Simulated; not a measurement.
InAl3Sb4 at 4 levels of theory: results, times and hardware

The system is a crystal of composition InAl3Sb4. A run at the HSE06 level (8 atoms, 4×4×4 k mesh) finished in 3.1 min, on 4 threads of an Intel Xeon 6975P-C (Granite Rapids). Every run below took under five minutes.

Cell: 8 atoms, space group R3m, edges of 14.707 Å, angles of 17.3°, 30.82 Å³ per atom. Single points with forces, stress and bands on a path, computed with an electronic-structure code. Settings: no spin polarisation. Each run used 4 threads of an Intel Xeon 6975P-C (Granite Rapids).

Method  Basis        k mesh  Gap (eV)  Pressure (GPa)  Largest force (eV/Å)  Wall time  Notes
PBE     PAW, 420 eV  6×6×6   0.75      1.3             0.061                 7.8 s
r²SCAN  PAW, 500 eV  6×6×6   1.16      0.0             0.003                 9.7 s
HSE06   PAW, 420 eV  4×4×4   1.44      −0.1            0.015                 3.1 min    also fields on a grid
PBE0    PAW, 420 eV  4×4×4   2.06      −0.2            0.017                 2.9 min

No ratio to PBE is drawn for r²SCAN, HSE06 or PBE0, since the runs differ in settings.

Starting cell: 8 atoms, space group R3m, edges of 14.832 Å, angles of 17.3°, 31.62 Å³ per atom. Relaxation of cell and atoms, computed with an electronic-structure code. Further output: fields on a grid. Settings: plane waves to 500 eV with PAW; a 6×6×6 k mesh; no spin polarisation. r²SCAN took 45 s on 4 threads of an Intel Xeon 6975P-C (Granite Rapids). Result: relaxed volume 30.82 Å³/atom, gap 1.16 eV.

The HSE06 run was launched with:
    dft run input.yaml --threads 4 --pin off --max-ram 6451MiB --backend cpu --events-out ev --progress --plain --runs-dir out

Times are wall-clock times, each measured once on a host shared with other jobs, which makes it rough. The times of the program are those of a development build of December 2026. Gaps are read on the k mesh, which can miss the band edges. Results belong to these settings; their convergence is not shown here.
